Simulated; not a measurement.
# AlSnH2ClF: results and run times by method

AlSnH2ClF (SMILES [F][Al]([Cl])[SnH2-]) has 6 atoms, and is taken here with a charge of −1 and with spin multiplicity 3, which need not be its ground state. A run at the PBE0/def2-TZVPD level (203 basis functions) needed 16 s, on 2 threads of an Intel Xeon Platinum 8375C (Ice Lake). Every run below took under a minute.

Neighbour distances: Al–Sn 2.66 Å, Al–Cl 2.21 Å, Al–F 1.71 Å, Sn–H 1.79 Å. Single point, run with an electronic-structure code. Settings: def2-TZVPD (203 functions); unrestricted; core potential. PBE0 took 16 s on 2 threads of an Intel Xeon Platinum 8375C (Ice Lake). Result: energy −1017.80430 hartree.

Another geometry was used too. Neighbour distances: Al–Sn 2.58 Å, Al–Cl 2.12 Å, Al–F 1.70 Å, Sn–H 1.81 Å. Single point, run with an electronic-structure code. Settings: def2-SVPD (122 functions); unrestricted; no search from other starts; core potential. r²SCAN-D4 took 7.5 s on 2 threads of an Intel Xeon Platinum 8375C (Ice Lake). Result: energy −1017.77065 hartree.

The highest filled level lies above zero in at least one run, where the extra charge is then held only by the finite basis.

The PBE0/def2-TZVPD run was launched with `dft run input.yaml --threads 2 --pin off --max-ram 4350MiB --events-out events.jsonl --progress --plain --runs-dir runs`.

Times are wall-clock times, each measured once on a host shared with other jobs, which makes it rough. The times of the program are those of a development build of December 2026. Unless noted, its times include a search for a lower state from other starts. The results hold for the settings shown, and need not be converged.
